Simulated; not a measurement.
# How long does r²SCAN take for CrB2?

The system is a crystal of composition CrB2. A run at the r²SCAN level (6 atoms, 12×12×12 k mesh) needed 27 s, on 1 thread of an AMD EPYC 7R43 (Zen 3). Every run below took under five minutes.

Cell: 6 atoms, space group R-3m, edges of 6.625 Å, angles of 25.4°, 7.84 Å³ per atom. Single points with forces and stress, computed with an electronic-structure code. Settings: a 12×12×12 k mesh; no spin polarisation. Each one ran with 1 thread of an AMD EPYC 7R43 (Zen 3).

| Method | Basis | Gap (eV) | Pressure (GPa) | Largest force (eV/Å) | Wall time | Notes |
| --- | --- | --- | --- | --- | --- | --- |
| PBE | PAW, 420 eV | none | 0.0 | 0.000 | 2.4 min | also bands on a path, DOS, Bader charges, populations and fields on a grid |
| r²SCAN | PAW, 500 eV | none | −3.8 | 0.131 | 27 s |  |

No cost ratio is given, since the runs differ in settings.

The r²SCAN run was launched with `dft run input.yaml --threads 1 --pin off --max-ram 2560MiB --backend cpu --events-out ev --progress --plain --runs-dir out`.

Times are wall-clock times, each measured once on a shared host, where other jobs can slow it. The program was a development build of December 2026, and later builds may differ in speed. Results belong to these settings; their convergence is not shown here.
